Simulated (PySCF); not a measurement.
# Timings for C6Br2F4: mPW1PW91 and PBE0

C6Br2F4 (SMILES Fc1c(F)c(Br)c(F)c(F)c1Br) has 12 atoms, and is taken here as neutral and with spin multiplicity 1. An NMR calculation at the PBE0/pcSseg-1 level (252 basis functions) took 74 s in PySCF, on 1 thread of an Arm Neoverse V1. Every run below took under five minutes.

Neighbour distances: C–Br 1.86 Å, C–F 1.32 Å, C–C 1.39 to 1.40 Å. NMR calculations, computed with PySCF 2.14.0 (with in-house routines). Settings: density fitting. Hardware for each run: 1 thread of an Arm Neoverse V1.

| Method | Basis | Mean C shielding (ppm) | HOMO–LUMO gap (eV) | Wall time | Notes |
| --- | --- | --- | --- | --- | --- |
| PBE0 | pcSseg-1 (252 functions) | 43.3 | 6.08 | 74 s | continuum solvent, dichloromethane |
| mPW1PW91 | pcSseg-2 (486 functions) | 37.7 | 6.04 | 4.0 min |  |

No cost ratio is given, since the runs differ in settings.

Each time is the wall time of a single run on a shared host, where other jobs can slow it. The results hold for the settings shown, and need not be converged.
